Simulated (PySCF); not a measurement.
# What PBE0 and B3LYP cost for C8H11P

C8H11P (SMILES CC(C)c1ccccp1) has 20 atoms, and is taken here as neutral and with spin multiplicity 1. An NMR calculation at the B3LYP/pcSseg-1 level (215 basis functions) needed 39 s in PySCF, on 1 thread of an Arm Neoverse V1. Every run below took under a minute.

Neighbour distances: C–P 1.73 to 1.76 Å, C–C 1.39 to 1.53 Å, C–H 1.09 to 1.10 Å. NMR calculations, run with PySCF 2.14.0 (with in-house routines). Settings: pcSseg-1 (215 functions); density fitting. Each run used 1 thread of an Arm Neoverse V1.

| Method | Mean C shielding (ppm) | Mean H shielding (ppm) | HOMO–LUMO gap (eV) | Wall time | Notes |
| --- | --- | --- | --- | --- | --- |
| B3LYP | 68.5 | 27.48 | 5.14 | 39 s |  |
| PBE0 | 74.6 | 27.26 | 5.50 | 40 s | continuum solvent, cyclohexane |

No cost ratio is given, since the runs differ in settings.

Times are wall-clock times, each measured once on a shared host, where other jobs can slow it. The results hold for the settings shown, and need not be converged.
